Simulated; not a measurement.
# The cost of calculations on C3H2MgO

C3H2MgO has 7 atoms, and is taken here as neutral and with spin multiplicity 1. A run at the CCSD(T)/def2-SVP level (84 basis functions) finished in 7.8 s, on 1 thread of an Intel Xeon Platinum 8488C (Sapphire Rapids).

Neighbour distances: Mg–C 2.13 to 2.51 Å, C–O 1.19 Å, C–C 1.34 to 1.52 Å, C–H 1.09 to 1.10 Å. Single points, computed with an electronic-structure code. Each one ran with 1 thread of an Intel Xeon Platinum 8488C (Sapphire Rapids).
- PBE0 (def2-TZVPD, 204 functions; also forces): 7.5 s; energy −390.48583 hartree, HOMO–LUMO gap 3.11 eV, dipole 4.34 D
- MP2 (def2-TZVPP, 184 functions; 5 frozen orbitals): 6.3 s; energy −390.11097 hartree, correlation energy −0.90071 hartree
- CCSD(T) (def2-SVP, 84 functions; 5 frozen orbitals): 7.8 s; energy −389.57377 hartree, correlation energy −0.66078 hartree

No ratio to PBE0/def2-TZVPD is drawn for MP2/def2-TZVPP or CCSD(T)/def2-SVP, since the runs differ in settings.

Another geometry was used too. Neighbour distances: Mg–C 2.10 to 2.48 Å, C–O 1.20 Å, C–C 1.33 to 1.47 Å, C–H 1.08 to 1.09 Å. Single point, run with an electronic-structure code. Settings: def2-SVP (84 functions); no search from other starts. r²SCAN-D4 took 1.6 s on 1 thread of an Intel Xeon Platinum 8488C (Sapphire Rapids). Result: energy −390.38893 hartree.

The CCSD(T)/def2-SVP run was launched with `dft run input.yaml --threads 1 --pin off --max-ram 2610MiB --events-out events.jsonl --progress --plain --runs-dir runs`.

Each time is the wall time of a single run on a shared host, where other jobs can slow it. The times of the program are those of a development build of December 2026. Unless noted, its times include a search for a lower state from other starts. The results hold for the settings shown, and need not be converged.
